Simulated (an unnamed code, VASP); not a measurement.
# What PBE and PBE0 cost for CuAs2

The system is a crystal of composition CuAs2. A run at the PBE0 level (6 atoms, 3×2×3 k mesh) finished in 24 min in VASP, with 1 MPI rank on an AMD EPYC 7R13 (Zen 3).

Starting cell: 6 atoms, space group Pnnm, edges of 4.806, 5.961 and 3.821 Å, angles of 90°, 18.24 Å³ per atom. Relaxation of cell and atoms, run with the unnamed code. Settings: plane waves to 420 eV with PAW; an 8×6×10 k mesh; no spin polarisation; PBE. Result: relaxed volume 18.37 Å³/atom, no gap.

Another cell: 6 atoms, space group Pnnm, edges of 4.878, 5.941 and 3.633 Å, angles of 90°, 17.55 Å³ per atom. Single point with forces and stress, computed with VASP 6.6.1. Settings: plane waves to 520 eV with PAW (As, Cu); a 3×2×3 k mesh; no spin polarisation. PBE0 took 24 min with 1 MPI rank on an AMD EPYC 7R13 (Zen 3). Result: no gap, pressure 0.6 GPa, largest force 0.439 eV/Å.

The time of PBE0 includes a first step with PBE, which took 30 s.

Each step of the PBE0 run was launched with `mpirun -np 1 vasp_std > vasp.out`.

Each time is the wall time of a single run on a host shared with other jobs, which makes it rough. The unnamed code was a development build of December 2026. The 3×2×3 mesh is coarse, and a denser one would cost more. The results hold for the settings shown, and need not be converged.
